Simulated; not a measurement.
# How long does PBE0 take for ThAu2Si2?

The system is a crystal of composition ThAu2Si2. A run at the PBE0 level (5 atoms, 6×6×6 k mesh) took 73 s, on 8 threads of an Arm Neoverse V2.

Cell: 5 atoms, space group I4/mmm, edges of 5.928 Å, angles of 137.1°, 137.1° and 62.3°, 19.09 Å³ per atom. Single points with forces, stress, populations and fields on a grid, run with an electronic-structure code. Settings: plane waves to 420 eV with PAW; a 6×6×6 k mesh; no spin polarisation. Each run used 8 threads of an Arm Neoverse V2.

| Method | Gap (eV) | Pressure (GPa) | Largest force (eV/Å) | Wall time | Notes |
| --- | --- | --- | --- | --- | --- |
| PBE | none | 1.9 | 0.021 | 1.2 s |  |
| PBE0 | none | −0.8 | 0.063 | 73 s | also DOS |

No cost ratio is given, since the runs differ in settings.

The PBE0 run was launched with `dft run input.yaml --threads 8 --pin off --max-ram 12288MiB --backend cpu --events-out ev --progress --plain --runs-dir out`.

Each time is the wall time of a single run on a host shared with other jobs, which makes it rough. The program was a development build of December 2026, and later builds may differ in speed. Results belong to these settings; their convergence is not shown here.
